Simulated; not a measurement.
# InAl5 at 2 levels of theory: results, times and hardware

The system is a periodic cell of composition InAl5. A run at the r²SCAN level (12 atoms, 12×6×4 k mesh) took 3.3 min, on 1 thread of an AMD EPYC 9R45 (Zen 5). Every run below took under five minutes.

Cell: 12 atoms, edges of 2.964, 5.879 and 12.784 Å, angles of 90°, 83.9° and 90°, 18.46 Å³ per atom. Single points with forces, stress, bands on a path, DOS, populations and fields on a grid, computed with an electronic-structure code. Settings: a 12×6×4 k mesh; no spin polarisation. Each run used 1 thread of an AMD EPYC 9R45 (Zen 5).

| Method | Basis | Gap (eV) | Pressure (GPa) | Largest force (eV/Å) | Wall time |
| --- | --- | --- | --- | --- | --- |
| PBE | PAW, 420 eV | none | 0.0 | 0.002 | 1.7 min |
| r²SCAN | PAW, 500 eV | none | −2.6 | 0.059 | 3.3 min |

No cost ratio is given, since the runs differ in settings.

The r²SCAN run was launched with `dft run input.yaml --threads 1 --pin off --max-ram 2560MiB --backend cpu --events-out ev --progress --plain --runs-dir out`.

Each time is the wall time of a single run on a shared host, where other jobs can slow it. The times of the program are those of a development build of December 2026. Results belong to these settings; their convergence is not shown here.
